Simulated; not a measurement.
The cost of calculations on C4H7NSSi

C4H7NSSi (SMILES [SiH3]n1ccc(S)c1) has 14 atoms, and is taken here as neutral and with spin multiplicity 3, which need not be its ground state. A run at the PBE0/def2-SVPD level (207 basis functions) needed 15 s, on 2 threads of an Intel Xeon 6975P-C (Granite Rapids). Every run below took under a minute.

Neighbour distances include: C–S 1.77 Å, Si–N 1.78 Å, C–N 1.38 to 1.39 Å, C–C 1.38 to 1.43 Å. Single point, computed with an electronic-structure code. Settings: def2-SVPD (207 functions); unrestricted. PBE0 took 15 s on 2 threads of an Intel Xeon 6975P-C (Granite Rapids). Result: energy −898.06280 hartree.

Another geometry was used too. Neighbour distances include: C–S 1.76 Å, Si–N 1.75 Å, C–N 1.37 Å, C–C 1.36 to 1.42 Å. Single point, computed with an electronic-structure code. Settings: def2-SVP (141 functions); unrestricted; no search from other starts. r²SCAN-D4 took 4.2 s on 2 threads of an Intel Xeon 6975P-C (Granite Rapids). Result: energy −898.37903 hartree.

The PBE0/def2-SVPD run was launched with:
    dft run input.yaml --threads 2 --pin off --max-ram 5220MiB --events-out events.jsonl --progress --plain --runs-dir runs

Times are wall-clock times, each measured once on a shared host, where other jobs can slow it. The program was a development build of December 2026, and later builds may differ in speed. Unless noted, its times include a search for a lower state from other starts. The results hold for the settings shown, and need not be converged.
